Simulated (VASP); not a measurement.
# PuP: results and run times by method

The system is a crystal of composition PuP. A run at the HSE06 level (2 atoms, 6×6×6 k mesh) needed 3.6 h in VASP, on one NVIDIA H100 GPU and 1 MPI rank on an AMD EPYC 7R13 (Zen 3).

Cell: 2 atoms, space group Fm-3m, edges of 4.153 Å, angles of 60°, 25.32 Å³ per atom. Single points with populations, computed with VASP 6.6.1. Settings: a 6×6×6 k mesh; spin-polarised.
- PBE+U (plane waves to 500 eV with PAW (P, Pu); U = 4 eV on Pu; also fields on a grid): 57 s with 1 MPI rank on an Intel Xeon Platinum 8375C (Ice Lake); no gap, pressure −3.9 GPa, net moment 4.97 μB
- HSE06 (plane waves to 450 eV with PAW (P, Pu)): 3.6 h on one NVIDIA H100 GPU and 1 MPI rank on an AMD EPYC 7R13 (Zen 3); no gap, pressure −6.2 GPa, net moment 5.00 μB

No cost ratio is given, since the runs differ in hardware and settings. The time of HSE06 includes a first step with PBE, which took 2.6 min.

Another cell: 2 atoms, space group Fm-3m, edges of 4.005 Å, angles of 60°, 22.71 Å³ per atom. Single points, run with VASP 6.6.1. Settings: an 11×11×11 k mesh.
- PBE (plane waves to 500 eV with PAW (P, Pu); no spin polarisation; also fields on a grid): 39 s with 1 MPI rank on an AMD EPYC 9R14 (Zen 4); no gap, pressure −11.8 GPa
- r²SCAN (plane waves to 800 eV with PAW (P, Pu); spin-polarised; also populations and field gradients): 9.3 min with 1 MPI rank on an Intel Xeon 6975P-C (Granite Rapids); no gap, pressure 1.8 GPa, net moment 4.98 μB

No ratio is drawn from the two times, since the runs differ in hardware and settings. The time of r²SCAN includes a first step with PBE, which took 2.4 min.

Each step of the HSE06 run was launched with `mpirun -np 1 vasp_std > vasp.out`.

Each time is the wall time of a single run on a host shared with other jobs, which makes it rough. Other jobs may have used the GPU too. Some runs may not have reached the lowest state. Results belong to these settings; their convergence is not shown here.
